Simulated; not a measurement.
How long does CCSD(T) take for CH6BClOSi?

CH6BClOSi (SMILES C[SiH2]B(O)Cl) has 11 atoms, and is taken here as neutral and with spin multiplicity 1. A run at the CCSD(T)/def2-TZVPP level (261 basis functions) finished in 2.0 min, on 4 threads of an Arm Neoverse V2.

Neighbour distances include: B–Cl 1.77 Å, Si–C 1.87 Å, B–Si 2.03 Å, B–O 1.35 Å. Single points, computed with an electronic-structure code. Each one ran with 4 threads of an Arm Neoverse V2.

Method     Basis                       Energy (hartree)  Correlation energy (hartree)  HOMO–LUMO gap (eV)  Dipole (D)  Wall time  Notes
PBE-D4     def2-TZVPP (261 functions)  −891.14825        –                             4.74                1.91        2.1 s      also forces
r²SCAN-D4  def2-TZVPP (261 functions)  −891.52742        –                             5.25                2.02        4.0 s      also forces
B3LYP-D4   def2-TZVPP (261 functions)  −891.72090        –                             6.55                2.05        3.9 s      also forces
PBE0-D4    def2-TZVPP (261 functions)  −891.22860        –                             6.93                –           2.5 s
ωB97X-V    def2-TZVPP (261 functions)  −891.50574        –                             11.45               –           6.5 s
B2PLYP     def2-TZVPP (261 functions)  −891.29583        –                             –                   –           4.4 s      13 frozen orbitals
MP2        def2-QZVPP (491 functions)  −890.44483        −0.89478                      –                   –           16 s       13 frozen orbitals
CCSD(T)    def2-TZVPP (261 functions)  −890.44030        −0.91843                      –                   –           2.0 min    13 frozen orbitals

On like hardware and at like settings, r²SCAN-D4/def2-TZVPP took about 1.9 times as long as PBE-D4/def2-TZVPP, and B3LYP-D4/def2-TZVPP about 1.9 times. No ratio to PBE-D4/def2-TZVPP is drawn for the other higher levels, since the runs differ in settings.

The CCSD(T)/def2-TZVPP run was launched with:
    dft run in.yaml --threads 4 --pin off --events-out ev --progress --plain --max-ram 10444MiB

Times are wall-clock times, each measured once on a host shared with other jobs, which makes it rough. The program was a development build of December 2026, and later builds may differ in speed. Unless noted, its times include a search for a lower state from other starts. Results belong to these settings; their convergence is not shown here.
